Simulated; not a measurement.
# NiIn32P32 at 2 levels of theory: results, times and hardware

The system is a supercell of composition NiIn32P32. A run at the HSE06 level (65 atoms, 1×1×1 shifted k mesh) needed 57 s, on one NVIDIA H100 GPU and 4 threads of an AMD EPYC 7R13 (Zen 3). Every run below took under a minute.

Cell: 65 atoms, edges of 11.756 Å, angles of 90°, 25.00 Å³ per atom. Single point with forces, populations and analysis of states, run with an electronic-structure code. Settings: plane waves to 420 eV with PAW; a 1×1×1 shifted k mesh; no spin polarisation; symmetry off. HSE06 took 57 s on one NVIDIA H100 GPU and 4 threads of an AMD EPYC 7R13 (Zen 3). Result: gap 2.02 eV, largest force 0.240 eV/Å.

Starting cell: 65 atoms, edges of 11.756 Å, angles of 90°, 25.00 Å³ per atom. Its atoms' positions may differ from those above. Relaxation of the atoms, run with an electronic-structure code. Further output: populations. Settings: plane waves to 420 eV with PAW; a 1×1×1 shifted k mesh; no spin polarisation; symmetry off. PBEsol took 16 s on one NVIDIA H100 GPU and 4 threads of an AMD EPYC 7R13 (Zen 3). Result: gap 1.08 eV.

The HSE06 run was launched with `dft run in.yaml --threads 4 --pin off --max-ram 42750MiB --runs-dir r --events-out ev --progress --plain --backend cuda --devices 0, --max-vram 37GiB`.

Each time is the wall time of a single run on a shared host, where other jobs can slow it. Other jobs may have used the GPU too. The times of the program are those of a development build of December 2026. Gaps lie between the cell's highest filled and lowest empty level on the k mesh. Results belong to these settings; their convergence is not shown here.
